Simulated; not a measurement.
# GaH4O2Cl: results and run times by method

GaH4O2Cl has 8 atoms, and is taken here as neutral and with spin multiplicity 1. A geometry optimisation at the PBE0-D4/def2-SVP level (98 basis functions) finished in 33 s, on 2 threads of an Intel Xeon 6975P-C (Granite Rapids). Every run below took under a minute.

Neighbour distances at the start: Ga–Cl 2.14 Å, Ga–O 1.78 Å, Ga–H 1.57 Å, O–H 0.96 to 0.98 Å. No bond of normal length joins GaH2OCl and H2O, which come within 1.87 Å. Geometry optimisation, run with an electronic-structure code. Settings: def2-SVP (98 functions). PBE0-D4 took 33 s on 2 threads of an Intel Xeon 6975P-C (Granite Rapids). Result: energy −2536.94130 hartree, dipole 3.43 D.

Neighbour distances at the start: Ga–Cl 2.22 Å, Ga–O 1.78 Å, Ga–H 1.53 Å, O–H 0.97 to 0.99 Å. No bond of normal length joins GaH2OCl and H2O, which come within 2.57 Å. Geometry optimisation, run with an electronic-structure code. Settings: def2-SVP (98 functions). r²SCAN took 14 s on 4 threads of an Intel Xeon Platinum 8488C (Sapphire Rapids). Result: energy −2537.39461 hartree, dipole 2.29 D.

The PBE0-D4 run was launched with `dft run input.yaml --threads 2 --pin off --max-ram 3072MiB --backend cpu --events-out ev --progress --plain --runs-dir out`.

Times are wall-clock times, each measured once on a shared host, where other jobs can slow it. The times of the program are those of a development build of December 2026. Unless noted, its times include a search for a lower state from other starts. Results belong to these settings; their convergence is not shown here.
